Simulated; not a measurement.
# The cost of calculations on Si2NCl

Si2NCl (SMILES N#[Si][Si]Cl) has 4 atoms, and is taken here as neutral and with spin multiplicity 3, which need not be its ground state. A run at the r²SCAN-D4/def2-SVP level (68 basis functions) took 4.8 s, on 1 thread of an Arm Neoverse V1. Every run below took under ten seconds.

Neighbour distances: Si–Cl 2.09 Å, Si–Si 2.22 Å, Si–N 1.57 Å. Single points, computed with an electronic-structure code. Settings: unrestricted. Hardware for each run: 1 thread of an Arm Neoverse V1.
- r²SCAN-D4 (def2-SVP, 68 functions; no search from other starts): 4.8 s; energy −1093.32420 hartree
- HF (STO-3G, 32 functions): 2.1 s; energy −1079.40753 hartree

No ratio is drawn from the two times, since the runs differ in settings. ⟨S²⟩ of the unrestricted determinant reaches 3.15, against 2.00 for a pure spin state.

The r²SCAN-D4/def2-SVP run was launched with `dft run input.yaml --threads 1 --pin off --max-ram 2610MiB --events-out events.jsonl --progress --plain --runs-dir runs`.

Times are wall-clock times, each measured once on a shared host, where other jobs can slow it. The times of the program are those of a development build of December 2026. Unless noted, its times include a search for a lower state from other starts. The results hold for the settings shown, and need not be converged.
